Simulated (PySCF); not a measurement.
# Timings for C5H6ClN: X3LYP and PBE0

C5H6ClN (SMILES N#CCC=CCCl) has 13 atoms, and is taken here as neutral and with spin multiplicity 1. An NMR calculation at the PBE0/pcSseg-1 level (156 basis functions) needed 18 s in PySCF, on 1 thread of an Arm Neoverse V2. Every run below took under a minute.

Neighbour distances: C–Cl 1.80 Å, C–N 1.14 Å, C–C 1.32 to 1.50 Å, C–H 1.08 to 1.10 Å. NMR calculations, computed with PySCF 2.14.0 (with in-house routines). Settings: density fitting. Each run used 1 thread of an Arm Neoverse V2.
- PBE0 (pcSseg-1, 156 functions; also field gradients and fields on a grid): 18 s; mean C shielding 93.0 ppm, mean H shielding 27.35 ppm, HOMO–LUMO gap 7.34 eV
- X3LYP (MINI, 45 functions): 3.8 s; mean C shielding 148.1 ppm, mean H shielding 26.40 ppm, HOMO–LUMO gap 6.51 eV

No ratio is drawn from the two times, since the runs differ in settings.

Each time is the wall time of a single run on a host shared with other jobs, which makes it rough. The results hold for the settings shown, and need not be converged.
